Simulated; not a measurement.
# Timings for C6H12N2Pd: PBE, PBE0 and more

C6H12N2Pd has 21 atoms, and is taken here with a charge of −1 and with spin multiplicity 2. A run at the PBE0-D4/def2-TZVPD level (444 basis functions) finished in 3.5 min, on 4 threads of an Intel Xeon 6975P-C (Granite Rapids). Every run below took under five minutes.

Neighbour distances: Pd–C 1.93 to 2.15 Å, C–N 1.18 to 1.41 Å, C–H 1.11 Å. Single points, computed with an electronic-structure code. Settings: def2-TZVPD (444 functions); unrestricted; no search from other starts; core potential. Hardware for each run: 4 threads of an Intel Xeon 6975P-C (Granite Rapids).

| Method | Energy (hartree) | Wall time | Notes |
| --- | --- | --- | --- |
| PBE-D4 | −472.93153 | 12 s | started from an earlier run |
| r²SCAN-D4 | −473.17656 | 98 s | started from an earlier run |
| PBE0-D4 | −472.89638 | 3.5 min |  |

No ratio to PBE-D4 is drawn for r²SCAN-D4 or PBE0-D4, because of different settings or a start from an earlier run. The highest filled level lies above zero in at least one run, where the extra charge is then held only by the finite basis.

The PBE0-D4 run was launched with `dft run in.yaml --threads 4 --pin off --events-out ev --progress --plain --max-ram 8704MiB`.

Times are wall-clock times, each measured once on a host shared with other jobs, which makes it rough. The program was a development build of December 2026, and later builds may differ in speed. The results hold for the settings shown, and need not be converged.
